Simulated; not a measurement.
# CH2Al at 13 levels of theory: results, times and hardware

CH2Al has 4 atoms, and is taken here with a charge of +1 and with spin multiplicity 3, which need not be its ground state. A run at the CCSD(T)/def2-QZVPP level (187 basis functions) needed 1.7 min, on 4 threads of an Intel Xeon Platinum 8175M (Skylake).

Neighbour distances: Al–C 1.97 Å, Al–H 1.58 Å. Single points, run with an electronic-structure code.

| Method | Basis | Energy (hartree) | Correlation energy (hartree) | Wall time | Hardware | Notes |
| --- | --- | --- | --- | --- | --- | --- |
| PBE | cc-pVDZ (42 functions) | −280.97352 | – | 2.4 s | 1 thread, AMD EPYC 7R13 (Zen 3) | unrestricted |
| r²SCAN | cc-pVDZ (42 functions) | −281.12018 | – | 4.5 s | 1 thread, AMD EPYC 7R13 (Zen 3) | unrestricted |
| HF | cc-pVDZ (42 functions) | −280.47022 | – | 0.70 s | 1 thread, AMD EPYC 7R13 (Zen 3) | unrestricted |
| B3LYP | cc-pVDZ (42 functions) | −281.19304 | – | 1.3 s | 1 thread, AMD EPYC 7R13 (Zen 3) | unrestricted |
| PBE0 | cc-pVDZ (42 functions) | −280.99985 | – | 1.6 s | 1 thread, AMD EPYC 7R13 (Zen 3) | unrestricted |
| ωB97M-V | cc-pVDZ (42 functions) | −281.12810 | – | 5.5 s | 1 thread, AMD EPYC 7R13 (Zen 3) | unrestricted |
| B2PLYP | cc-pVDZ (42 functions) | −281.00659 | – | 1.9 s | 1 thread, AMD EPYC 7R13 (Zen 3) | 6 frozen orbitals; unrestricted |
| RPA@PBE | cc-pVDZ (42 functions) | −280.72475 | −0.29799 | 3.4 s | 1 thread, AMD EPYC 7R13 (Zen 3) | 6 frozen orbitals; unrestricted |
| CCSD(T) | cc-pVDZ (42 functions) | −280.62015 | −0.14993 | 4.2 s | 1 thread, AMD EPYC 7R13 (Zen 3) | 6 frozen orbitals; unrestricted |
| CCSD(T) | def2-QZVPP (187 functions) | −280.68041 | −0.18280 | 1.7 min | 4 threads, Intel Xeon Platinum 8175M (Skylake) | 6 frozen orbitals; unrestricted |
| CCSDT(Q) | cc-pVDZ (42 functions) | −280.62209 | −0.15187 | 18 s | 1 thread, AMD EPYC 7R13 (Zen 3) | 6 frozen orbitals; unrestricted |
| CCSDTQ | cc-pVDZ (42 functions) | −280.62208 | −0.15186 | 46 s | 1 × NVIDIA H100 + 2 threads, AMD EPYC 7R13 (Zen 3) | 6 frozen orbitals; unrestricted |
| full CI | 6-31G (26 functions) | −280.51590 | – | 42 s | 1 × NVIDIA H100 + 2 threads, AMD EPYC 7R13 (Zen 3) | 6 frozen orbitals; restricted open-shell |

No ratio to PBE/cc-pVDZ is drawn for the higher levels, because of different hardware or settings or searches for a lower state. CCSDTQ/cc-pVDZ lies 1.93 millihartree below CCSD(T)/cc-pVDZ. The T1 diagnostic reaches 0.045, so coupled cluster is less dependable here than usual.

Another geometry was used too. Neighbour distances: Al–C 1.92 Å, Al–H 1.58 Å. Single points, computed with an electronic-structure code. Settings: cc-pVDZ (42 functions).

| Method | Energy (hartree) | Correlation energy (hartree) | Wall time | Hardware | Notes |
| --- | --- | --- | --- | --- | --- |
| PBE | −280.97166 | – | 11 s | 1 thread, Intel Xeon at 2.5 GHz | unrestricted |
| MP2 | −280.57253 | −0.11003 | 0.66 s | 1 thread, Intel Xeon Platinum 8488C (Sapphire Rapids) | 6 frozen orbitals; restricted open-shell |

No cost ratio is given, since the runs differ in hardware and settings. A busy host probably lengthened the run of PBE.

The CCSD(T)/def2-QZVPP run was launched with `dft run in.yaml --threads 4 --pin off --events-out ev --progress --plain --max-ram 9574MiB`.

Times are wall-clock times, each measured once on a shared host, where other jobs can slow it. Other jobs may have used the GPU too. The program was a development build of December 2026, and later builds may differ in speed. Unless noted, its times include a search for a lower state from other starts. Results belong to these settings; their convergence is not shown here.
